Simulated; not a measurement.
# Timings for BH2O2: PBE, CCSD(T) and more

BH2O2 has 5 atoms, and is taken here as neutral and with spin multiplicity 2. A run at the CCSD(T)/def2-TZVPP level (121 basis functions) finished in 8.5 s, on 2 threads of an AMD EPYC 9B45 (Zen 5). Every run below took under ten seconds.

Neighbour distances: B–O 1.22 to 1.77 Å, O–H 0.97 Å. Single points, computed with an electronic-structure code. Settings: def2-TZVPP (121 functions); unrestricted. Each one ran with 2 threads of an AMD EPYC 9B45 (Zen 5).

| Method | Energy (hartree) | Correlation energy (hartree) | Wall time | Notes |
| --- | --- | --- | --- | --- |
| PBE-D4 | −176.34848 | – | 0.55 s |  |
| r²SCAN-D4 | −176.45453 | – | 1.1 s |  |
| B3LYP-D4 | −176.55156 | – | 0.60 s |  |
| PBE0-D4 | −176.34541 | – | 0.65 s |  |
| ωB97M-V | −176.48385 | – | 1.7 s |  |
| CCSD(T) | −176.21818 | −0.59555 | 8.5 s | 3 frozen orbitals |

No ratio to PBE-D4 is drawn for the higher levels, because of different settings or searches for a lower state.

The CCSD(T) run was launched with `dft run in.yaml --threads 2 --pin off --events-out ev --progress --plain --max-ram 4352MiB`.

Each time is the wall time of a single run on a host shared with other jobs, which makes it rough. The program was a development build of December 2026, and later builds may differ in speed. Unless noted, its times include a search for a lower state from other starts. The results hold for the settings shown, and need not be converged.
